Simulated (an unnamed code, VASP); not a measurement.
PtS2: results and run times by method

The system is a crystal of composition PtS2. A run at the HSE06 level (6 atoms, 6×6×2 k mesh) finished in 27 s in the unnamed code, on 4 threads of an Arm Neoverse V2.

Cell: 6 atoms, space group P6_3/mmc, edges of 3.440, 3.440 and 10.710 Å, angles of 90°, 90° and 120°, 18.29 Å³ per atom. Single points with forces and stress, run with the unnamed code. Settings: plane waves to 420 eV with PAW; a 6×6×2 k mesh; no spin polarisation. Each run used 4 threads of an Arm Neoverse V2.

Method  Gap (eV)  Pressure (GPa)  Largest force (eV/Å)  Wall time  Notes
PBEsol  none      −2.0            0.018                 1.2 s      also fields on a grid
HSE06   none      −0.5            0.642                 27 s

No cost ratio is given, since the runs differ in settings.

Starting cell: 6 atoms, space group P6_3/mmc, edges of 3.430, 3.430 and 10.441 Å, angles of 90°, 90° and 120°, 17.73 Å³ per atom. Relaxation of cell and atoms, run with VASP 6.6.1. Settings: plane waves to 600 eV with PAW (Pt, S); a 12×12×2 k mesh; no spin polarisation; r²SCAN+rVV10. Result: relaxed volume 18.36 Å³/atom, no gap.

r²SCAN+rVV10 includes a first step with PBE.

The HSE06 run was launched with:
    dft run input.yaml --threads 4 --pin off --max-ram 4608MiB --backend cpu --events-out ev --progress --plain --runs-dir out

Times are wall-clock times, each measured once on a shared host, where other jobs can slow it. The unnamed code was a development build of December 2026, and later builds may differ in speed. Results belong to these settings; their convergence is not shown here.
